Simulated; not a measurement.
The cost of calculations on MgO2

MgO2 has 3 atoms, and is taken here as neutral and with spin multiplicity 1. A run at the PBE0-D4/def2-TZVPD level (115 basis functions) needed 11 s, on 4 threads of an Arm Neoverse V1. Every run below took under a minute.

Neighbour distances: Mg–O 1.84 Å. Single points, run with an electronic-structure code. Settings: def2-TZVPD (115 functions). Each one ran with 4 threads of an Arm Neoverse V1.

Method     Energy (hartree)  HOMO–LUMO gap (eV)  Wall time  Notes
PBE-D4     −350.14816        –                   1.9 s      no search from other starts; started from an earlier run
r²SCAN-D4  −350.30538        –                   9.5 s      no search from other starts; started from an earlier run
PBE0-D4    −350.11188        1.13                11 s

No ratio to PBE-D4 is drawn for r²SCAN-D4 or PBE0-D4, because of different settings or a start from an earlier run.

The PBE0-D4 run was launched with:
    dft run in.yaml --threads 4 --pin off --events-out ev --progress --plain --max-ram 3916MiB

Times are wall-clock times, each measured once on a host shared with other jobs, which makes it rough. The times of the program are those of a development build of December 2026. Unless noted, its times include a search for a lower state from other starts. Results belong to these settings; their convergence is not shown here.
